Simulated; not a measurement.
# The cost of calculations on BSiNH2ClF

BSiNH2ClF (SMILES B=N[SiH](F)Cl) has 7 atoms, and is taken here as neutral and with spin multiplicity 1. A run at the MP2/def2-TZVPP level (205 basis functions) took 5.1 s, on 1 thread of an Arm Neoverse V2. Every run below took under a minute.

Neighbour distances include: Si–Cl 2.05 Å, Si–F 1.62 Å, Si–N 1.69 Å, B–N 1.26 Å. Single points, run with an electronic-structure code. Hardware for each run: 1 thread of an Arm Neoverse V2.
- PBE0 (def2-TZVPD, 221 functions; also forces): 11 s; energy −930.13608 hartree, HOMO–LUMO gap 8.33 eV, dipole 2.96 D
- MP2 (def2-TZVPP, 205 functions; 13 frozen orbitals): 5.1 s; energy −929.28797 hartree, correlation energy −0.83745 hartree
- CCSD(T) (def2-SVP, 88 functions; 13 frozen orbitals): 5.4 s; energy −928.64977 hartree, correlation energy −0.69112 hartree

No ratio to PBE0/def2-TZVPD is drawn for MP2/def2-TZVPP or CCSD(T)/def2-SVP, since the runs differ in settings.

Another geometry was used too. Neighbour distances include: Si–Cl 2.00 Å, Si–F 1.61 Å, Si–N 1.70 Å, B–N 1.26 Å. Single point, computed with an electronic-structure code. Settings: def2-SVP (88 functions); no search from other starts. r²SCAN-D4 took 2.2 s on 1 thread of an Arm Neoverse V2. Result: energy −929.97365 hartree.

The MP2/def2-TZVPP run was launched with `dft run input.yaml --threads 1 --pin off --max-ram 2610MiB --events-out events.jsonl --progress --plain --runs-dir runs`.

Each time is the wall time of a single run on a host shared with other jobs, which makes it rough. The times of the program are those of a development build of December 2026. Unless noted, its times include a search for a lower state from other starts. The results hold for the settings shown, and need not be converged.
